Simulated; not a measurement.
What PBE and CCSD(T) cost for CH7ClMgSi

CH7ClMgSi has 11 atoms, and is taken here as neutral and with spin multiplicity 1. A run at the CCSD(T)/def2-TZVPP level (245 basis functions) finished in 2.7 min, on 4 threads of an Intel Xeon at 2.5 GHz. Every run below took under five minutes.

Neighbour distances: Mg–Cl 2.20 Å, Mg–Si 2.56 Å, Si–H 1.49 to 1.50 Å, C–H 1.09 Å. No bond of normal length joins MgSiH3Cl and CH4, which come within 2.65 Å. Single points, computed with an electronic-structure code. Each one ran with 4 threads of an Intel Xeon at 2.5 GHz.

Method     Basis                       Energy (hartree)  Correlation energy (hartree)  HOMO–LUMO gap (eV)  Wall time  Notes
LDA        def2-TZVPP (245 functions)  −988.15874        –                             –                   2.3 s
PBE-D4     def2-TZVPP (245 functions)  −991.66690        –                             –                   3.2 s
B97M-V     def2-TZVPP (245 functions)  −991.96192        –                             –                   12 s
r²SCAN-D4  def2-TZVPP (245 functions)  −992.08522        –                             –                   6.0 s
HF         STO-3G (39 functions)       −978.87626        –                             –                   0.35 s
B3LYP-D4   def2-TZVPP (245 functions)  −992.27672        –                             –                   6.0 s
PBE0-D4    def2-TZVPP (245 functions)  −991.76600        –                             6.37                6.0 s
ωB97M-V    def2-TZVPP (245 functions)  −992.09453        –                             –                   14 s
PBE-QIDH   def2-TZVPP (245 functions)  −991.55339        –                             –                   8.5 s      12 frozen orbitals
MP2        def2-QZVPP (470 functions)  −990.93152        −0.80000                      –                   38 s       12 frozen orbitals
RPA@PBE    def2-TZVPP (245 functions)  −991.30149        −1.24795                      –                   7.0 s      12 frozen orbitals
CCSD(T)    def2-TZVPP (245 functions)  −990.90748        −0.80907                      –                   2.7 min    12 frozen orbitals

At the same numerical settings on the same kind of machine, PBE-QIDH/def2-TZVPP took about 2.6 times as long as PBE-D4/def2-TZVPP, RPA@PBE/def2-TZVPP about 2.2 times and CCSD(T)/def2-TZVPP about 50 times. No ratio to PBE-D4/def2-TZVPP is drawn for MP2/def2-QZVPP, since the runs differ in settings.

The CCSD(T)/def2-TZVPP run was launched with:
    dft run in.yaml --threads 4 --pin off --events-out ev --progress --plain --max-ram 9574MiB

Times are wall-clock times, each measured once on a host shared with other jobs, which makes it rough. The times of the program are those of a development build of December 2026. Unless noted, its times include a search for a lower state from other starts. Results belong to these settings; their convergence is not shown here.
